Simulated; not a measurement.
# What HF and r²SCAN cost for CH2OSSb

CH2OSSb has 6 atoms, and is taken here with a charge of +1 and with spin multiplicity 1. A run at the r²SCAN-D4/def2-SVP level (82 basis functions) took 3.0 s, on 2 threads of an Intel Xeon at 2.5 GHz (Skylake/Cascade Lake). Every run below took under ten seconds.

Neighbour distances include: Sb–O 2.12 Å, C–S 1.70 Å, C–O 1.24 Å, S–H 1.34 Å. Single points, run with an electronic-structure code. Hardware for each run: 2 threads of an Intel Xeon at 2.5 GHz (Skylake/Cascade Lake).

| Method | Basis | Energy (hartree) | Wall time | Notes |
| --- | --- | --- | --- | --- |
| r²SCAN-D4 | def2-SVP (82 functions) | −752.42716 | 3.0 s | no search from other starts; core potential |
| HF | STO-3G (48 functions) | −6756.70658 | 2.2 s |  |

No ratio is drawn from the two times, since the runs differ in settings.

The r²SCAN-D4/def2-SVP run was launched with `dft run input.yaml --threads 2 --pin off --max-ram 4350MiB --events-out events.jsonl --progress --plain --runs-dir runs`.

Each time is the wall time of a single run on a host shared with other jobs, which makes it rough. The program was a development build of December 2026, and later builds may differ in speed. Unless noted, its times include a search for a lower state from other starts. Results belong to these settings; their convergence is not shown here.
